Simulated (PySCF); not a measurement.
# The cost of calculations on Si3H7OCl

Si3H7OCl (SMILES [SiH3][SiH2]O[SiH2]Cl) has 12 atoms, and is taken here as neutral and with spin multiplicity 1. An NMR calculation at the PBE0/pcSseg-1 level (148 basis functions) needed 14 s in PySCF, on 1 thread of an Arm Neoverse V2. Every run below took under a minute.

Neighbour distances: Si–Cl 2.01 Å, Si–Si 2.30 Å, Si–O 1.60 to 1.64 Å, Si–H 1.45 to 1.47 Å. NMR calculations with field gradients, computed with PySCF 2.14.0 (with in-house routines). Settings: pcSseg-1 (148 functions); density fitting.

| Method | Mean H shielding (ppm) | HOMO–LUMO gap (eV) | Wall time | Hardware | Notes |
| --- | --- | --- | --- | --- | --- |
| PBE | 26.78 | 5.72 | 34 s | 1 thread, Intel Xeon at 2.5 GHz | continuum solvent, dimethylsulfoxide |
| PBE0 | 27.02 | 7.78 | 14 s | 1 thread, Arm Neoverse V2 |  |

No cost ratio is given, since the runs differ in hardware and settings.

Times are wall-clock times, each measured once on a host shared with other jobs, which makes it rough. The results hold for the settings shown, and need not be converged.
